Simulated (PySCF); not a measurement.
HfSiH6O4: results and run times by method

HfSiH6O4 has 12 atoms, and is taken here as neutral and with spin multiplicity 1. A run at the CCSD(T)/def2-SVP level (136 basis functions) took 4.8 min in PySCF, on 2 threads of an Intel Xeon Platinum 8375C (Ice Lake).

Neighbour distances: Hf–O 1.92 to 1.96 Å, Si–O 1.62 Å, Si–H 1.49 Å, O–H 0.95 Å. Single points, computed with PySCF 2.14.0. Settings: density fitting; core potential. Each run used 2 threads of an Intel Xeon Platinum 8375C (Ice Lake).

Method     Basis                       Energy (hartree)  Correlation energy (hartree)  HOMO–LUMO gap (eV)  Dipole (D)  Wall time  Notes
PBE-D4     def2-TZVPP (306 functions)  −642.03862        –                             5.99                2.58        40 s
SVWN5      def2-TZVPP (306 functions)  −639.05322        –                             5.93                2.55        29 s
r²SCAN-D4  def2-TZVPP (306 functions)  −642.34275        –                             6.89                2.60        65 s
B3LYP-D4   def2-TZVPP (306 functions)  −642.54925        –                             7.68                2.54        29 s
PBE0-D4    def2-TZVPP (306 functions)  −642.03149        –                             8.20                2.55        27 s
ωB97M-V    def2-TZVPP (306 functions)  −642.29785        –                             11.67               2.60        3.1 min
PBE-QIDH   def2-TZVPP (306 functions)  −641.82811        –                             –                   –           38 s       9 frozen orbitals
MP2        def2-TZVPP (306 functions)  −641.25603        −1.40805                      –                   –           12 s       9 frozen orbitals
CCSD(T)    def2-SVP (136 functions)    −640.47132        −1.13167                      –                   –           4.8 min    9 frozen orbitals

On like hardware and at like settings, ωB97M-V/def2-TZVPP took about 4.6 times as long as PBE-D4/def2-TZVPP, PBE-QIDH/def2-TZVPP about as long and MP2/def2-TZVPP about 0.30 times. A ratio under one can come from fewer iterations or a quieter host. No ratio to PBE-D4/def2-TZVPP is drawn for CCSD(T)/def2-SVP, since the runs differ in settings.

The CCSD(T)/def2-SVP run was launched with:
    python input.py

Times are wall-clock times, each measured once on a host shared with other jobs, which makes it rough. The results hold for the settings shown, and need not be converged.
